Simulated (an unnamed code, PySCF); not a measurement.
# How long does PBE0 take for C5H8S?

C5H8S (SMILES C=CC1CSC1) has 14 atoms, and is taken here as neutral and with spin multiplicity 1. An NMR calculation at the PBE0/pcSseg-1 level (149 basis functions) needed 15 s in PySCF, on 1 thread of an Arm Neoverse V1.

Neighbour distances: C–S 1.83 Å, C–C 1.32 to 1.54 Å, C–H 1.08 to 1.09 Å. NMR calculations, computed with PySCF 2.14.0 (with in-house routines). Settings: pcSseg-1 (149 functions); density fitting. Hardware for each run: 1 thread of an Arm Neoverse V1.
- PBE (continuum solvent, cyclohexane): 12 s; mean C shielding 103.9 ppm, mean H shielding 27.37 ppm, HOMO–LUMO gap 3.80 eV
- PBE0 (also field gradients): 15 s; mean C shielding 108.9 ppm, mean H shielding 27.55 ppm, HOMO–LUMO gap 5.96 eV

No ratio is drawn from the two times, since the runs differ in settings.

Neighbour distances: C–S 1.83 Å, C–C 1.32 to 1.54 Å, C–H 1.08 to 1.09 Å. Single point, run with the unnamed code. Settings: def2-SVP (128 functions); no search from other starts; r²SCAN-D4 on 2 threads of an Intel Xeon 6975P-C (Granite Rapids). Result: energy −593.06486 hartree.

The r²SCAN-D4/def2-SVP run was launched with `dft run input.yaml --threads 2 --pin off --max-ram 4350MiB --events-out events.jsonl --progress --plain --runs-dir runs`.

Each time is the wall time of a single run on a host shared with other jobs, which makes it rough. The results hold for the settings shown, and need not be converged.
